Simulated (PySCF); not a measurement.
C6H8OSi: results and run times by method

C6H8OSi (SMILES [SiH3]Oc1ccccc1) has 16 atoms, and is taken here as neutral and with spin multiplicity 1. A TDDFT calculation at the PBE0/def2-SVPD level (231 basis functions) took 47 s in PySCF, on 1 thread of an Arm Neoverse V1.

Neighbour distances include: Si–O 1.63 Å, C–O 1.35 Å, C–C 1.38 to 1.39 Å, Si–H 1.45 to 1.46 Å. TDDFT calculations with polarisability, computed with PySCF 2.14.0 (with in-house routines). Settings: density fitting. Each run used 1 thread of an Arm Neoverse V1.

Method  Basis                      Lowest singlet excitation (eV)  HOMO–LUMO gap (eV)  Wall time  Notes
OPBE    pcSseg-0 (92 functions)    5.14                            4.71                21 s       3 singlets and 5 triplets
PBE0    def2-SVPD (231 functions)  5.28                            6.41                47 s       6 singlets and 2 triplets; also fields on a grid

No cost ratio is given, since the runs differ in settings.

Each time is the wall time of a single run on a host shared with other jobs, which makes it rough. The results hold for the settings shown, and need not be converged.
